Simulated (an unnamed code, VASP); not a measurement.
# What PBE and HSE06 cost for SnC2

The system is a crystal of composition SnC2. A run at the HSE06 level (6 atoms, 6×6×2 k mesh) needed 24 s in the unnamed code, on 4 threads of an AMD EPYC 9R45 (Zen 5).

Cell: 6 atoms, space group P3m1, edges of 3.341, 3.341 and 8.062 Å, angles of 90°, 90° and 120°, 12.99 Å³ per atom. Single points with forces, stress and bands on a path, computed with the unnamed code. Settings: no spin polarisation. Hardware for each run: 4 threads of an AMD EPYC 9R45 (Zen 5).
- PBE (plane waves to 420 eV with PAW; 12×12×4 mesh): 2.1 s; no gap, pressure 2.7 GPa, largest force 0.183 eV/Å
- r²SCAN (plane waves to 500 eV with PAW; 12×12×4 mesh): 3.5 s; no gap, pressure 0.0 GPa, largest force 0.001 eV/Å
- HSE06 (plane waves to 420 eV with PAW; 6×6×2 mesh; also fields on a grid): 24 s; no gap, pressure −2.6 GPa, largest force 0.336 eV/Å

No ratio to PBE is drawn for r²SCAN or HSE06, since the runs differ in settings.

Starting cell: 6 atoms, space group P3m1, edges of 3.359, 3.359 and 8.116 Å, angles of 90°, 90° and 120°, 13.22 Å³ per atom. Relaxation of cell and atoms, run with VASP 6.6.1. Settings: plane waves to 660 eV with PAW (C, Sn_d); a 12×12×4 k mesh; no spin polarisation; r²SCAN. Result: relaxed volume 13.00 Å³/atom, no gap.

r²SCAN includes a first relaxation with PBE.

The HSE06 run was launched with `dft run input.yaml --threads 4 --pin off --max-ram 6451MiB --backend cpu --events-out ev --progress --plain --runs-dir out`.

Times are wall-clock times, each measured once on a host shared with other jobs, which makes it rough. The unnamed code was a development build of December 2026, and later builds may differ in speed. Results belong to these settings; their convergence is not shown here.
